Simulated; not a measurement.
How long does LC-ωPBE take for SnSiH3OF3?

SnSiH3OF3 (SMILES [F][Sn]([F])([F])[O][SiH3]) has 9 atoms, and is taken here as neutral and with spin multiplicity 3, which need not be its ground state. A run at the LC-ωPBE/def2-mTZVP level (148 basis functions) took 9.0 s, on 8 threads of an Arm Neoverse V1.

Neighbour distances: Sn–F 1.88 Å, Sn–O 1.90 Å, Si–O 1.65 Å, Si–H 1.48 Å. Single point, computed with an electronic-structure code. Settings: def2-mTZVP (148 functions); unrestricted; core potential. LC-ωPBE took 9.0 s on 8 threads of an Arm Neoverse V1. Result: energy −880.16022 hartree.

Another geometry was used too. Neighbour distances: Sn–F 1.73 to 2.19 Å, Sn–O 1.75 Å, Si–O 1.96 Å, Si–H 1.32 to 1.77 Å. The geometry need not be a minimum. Single point with forces, computed with an electronic-structure code. Settings: def2-SVP (115 functions); unrestricted; core potential. B3LYP5 took 13 s on 8 threads of an Arm Neoverse V1. Result: energy −879.56421 hartree, dipole 5.09 D.

The LC-ωPBE/def2-mTZVP run was launched with:
    dft run in.yaml --threads 8 --pin off --events-out ev --progress --plain --max-ram 18278MiB

Times are wall-clock times, each measured once on a host shared with other jobs, which makes it rough. The times of the program are those of a development build of December 2026. Unless noted, its times include a search for a lower state from other starts. The results hold for the settings shown, and need not be converged.
